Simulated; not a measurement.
# Timings for C12H23NSi: PBE, PBE0 and more

C12H23NSi has 37 atoms, and is taken here as neutral and with spin multiplicity 3, which need not be its ground state. A run at the PBE0-D4/def2-TZVP level (578 basis functions) finished in 11 s, on one NVIDIA H100 GPU and 2 threads of an AMD EPYC 7R13 (Zen 3). Every run below took under a minute.

Neighbour distances include: Si–N 1.75 Å, Si–C 1.88 Å, C–N 1.47 Å, C–C 1.34 to 1.53 Å. Single points, run with an electronic-structure code. Settings: def2-TZVP (578 functions); unrestricted; no search from other starts; density fitting. Hardware for each run: one NVIDIA H100 GPU and 2 threads of an AMD EPYC 7R13 (Zen 3).

| Method | Energy (hartree) | Wall time | Notes |
| --- | --- | --- | --- |
| PBE-D4 | −814.54866 | 12 s | started from an earlier run |
| r²SCAN-D4 | −815.05286 | 11 s | started from an earlier run |
| PBE0-D4 | −814.64741 | 11 s |  |

No ratio to PBE-D4 is drawn for r²SCAN-D4 or PBE0-D4, because of different settings or a start from an earlier run.

The PBE0-D4 run was launched with `dft run in.yaml --threads 2 --pin off --events-out ev --progress --plain --max-ram 32768MiB --backend cuda --devices 0, --max-vram 18GiB`.

Each time is the wall time of a single run on a shared host, where other jobs can slow it. Other jobs may have used the GPU too. The program was a development build of December 2026, and later builds may differ in speed. Results belong to these settings; their convergence is not shown here.
